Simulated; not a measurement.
# Timings for CH2BrClFN: PBE, RPA@PBE and more

CH2BrClFN (SMILES ClBr.N=CF) has 7 atoms, and is taken here as neutral and with spin multiplicity 1. A run at the RPA@PBE/aug-cc-pVDZ level (150 basis functions) took 25 s, on 1 thread of an Intel Xeon at 2.5 GHz (Skylake/Cascade Lake). Every run below took under a minute.

Neighbour distances include: Br–Cl 2.12 Å, C–F 1.33 Å, C–N 1.24 Å, N–H 1.01 Å. No bond of normal length joins BrCl and CH2FN, which come within 3.42 Å. Single points, computed with an electronic-structure code. Settings: aug-cc-pVDZ (150 functions). Each one ran with 1 thread of an Intel Xeon at 2.5 GHz (Skylake/Cascade Lake).

| Method | Energy (hartree) | Correlation energy (hartree) | Wall time | Notes |
| --- | --- | --- | --- | --- |
| PBE-D3(BJ)-ATM | −3227.44743 | – | 8.4 s |  |
| B97M-V | −3227.59133 | – | 28 s |  |
| B3LYP-D3(BJ) | −3228.27083 | – | 17 s |  |
| LC-ωPBE | −3227.61402 | – | 14 s |  |
| r²SCANh-D3(BJ)-ATM | −3228.06374 | – | 22 s |  |
| MP2 | −3225.58650 | −0.80098 | 18 s | 17 frozen orbitals |
| RPA@PBE | −3225.97261 | −1.23827 | 25 s | 17 frozen orbitals |

With matching settings and hardware, B97M-V took about 3.3 times as long as PBE-D3(BJ)-ATM, B3LYP-D3(BJ) about 2.0 times and MP2 about 2.1 times. No ratio to PBE-D3(BJ)-ATM is drawn for RPA@PBE, since the runs differ in settings.

The RPA@PBE run was launched with `dft run input.yaml --threads 1 --pin off --max-ram 2610MiB --events-out events.jsonl --progress --plain --runs-dir runs`.

Each time is the wall time of a single run on a shared host, where other jobs can slow it. The times of the program are those of a development build of December 2026. Unless noted, its times include a search for a lower state from other starts. Results belong to these settings; their convergence is not shown here.
